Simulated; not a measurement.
How long does RPA@PBE take for Cr4O3?

Cr4O3 has 7 atoms, and is taken here with a charge of +1 and with spin multiplicity 2. A run at the RPA@PBE/def2-TZVP level (273 basis functions) finished in 27 s, on 4 threads of an Intel Xeon Platinum 8259CL (Cascade Lake), building on an earlier run. Every run below took under five minutes.

Neighbour distances: Cr–Cr 3.12 to 3.36 Å, Cr–O 1.75 to 1.94 Å. Single points, run with an electronic-structure code. Settings: unrestricted; no search from other starts. Each run used 4 threads of an Intel Xeon Platinum 8259CL (Cascade Lake).

Method     Basis                      Energy (hartree)  Correlation energy (hartree)  Wall time  Notes
PBE-D4     def2-TZVP (273 functions)  −4402.51593       –                             12 s       started from an earlier run; also forces
r²SCAN-D4  def2-TZVP (273 functions)  −4403.46422       –                             20 s       started from an earlier run
HF         STO-3G (87 functions)      −4350.98248       –                             39 s
LC-ωPBE    def2-TZVP (273 functions)  −4402.72170       –                             41 s       started from an earlier run
PBE0-D4    def2-TZVP (273 functions)  −4402.55204       –                             26 s       started from an earlier run
PBE-QIDH   def2-TZVP (273 functions)  −4401.89147       –                             61 s       23 frozen orbitals; started from an earlier run
MP2        def2-TZVP (273 functions)  −4400.09246       −2.08102                      39 s       23 frozen orbitals; started from an earlier run
RPA@PBE    def2-TZVP (273 functions)  −4400.99733       −3.38689                      27 s       23 frozen orbitals; started from an earlier run

No ratio to PBE-D4/def2-TZVP is drawn for the higher levels, since the runs differ in settings. ⟨S²⟩ of the unrestricted determinant reaches 8.80, against 0.75 for a pure spin state.

The RPA@PBE/def2-TZVP run was launched with:
    dft run in.yaml --threads 4 --pin off --events-out ev --progress --plain --max-ram 4787MiB

Times are wall-clock times, each measured once on a host shared with other jobs, which makes it rough. The times of the program are those of a development build of December 2026. The results hold for the settings shown, and need not be converged.
